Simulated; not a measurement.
# Timings for MoH3SO3Cl: HF and r²SCAN

MoH3SO3Cl has 9 atoms, and is taken here as neutral and with spin multiplicity 1. A run at the r²SCAN-D4/def2-SVP level (124 basis functions) finished in 4.2 s, on 2 threads of an AMD EPYC 7R43 (Zen 3).

Neighbour distances include: Mo–Cl 3.02 Å, Mo–S 2.16 Å, Mo–O 1.64 to 1.76 Å, Cl–H 1.29 Å. Single points, run with an electronic-structure code. Each one ran with 2 threads of an AMD EPYC 7R43 (Zen 3).
- r²SCAN-D4 (def2-SVP, 124 functions; no search from other starts; core potential): 4.2 s; energy −1153.65169 hartree, HOMO–LUMO gap 3.24 eV
- HF (STO-3G, 63 functions): 1.8 s; energy −5007.06875 hartree

No cost ratio is given, since the runs differ in settings.

The r²SCAN-D4/def2-SVP run was launched with `dft run input.yaml --threads 2 --pin off --max-ram 5220MiB --events-out events.jsonl --progress --plain --runs-dir runs`.

Times are wall-clock times, each measured once on a shared host, where other jobs can slow it. The program was a development build of December 2026, and later builds may differ in speed. Unless noted, its times include a search for a lower state from other starts. The results hold for the settings shown, and need not be converged.
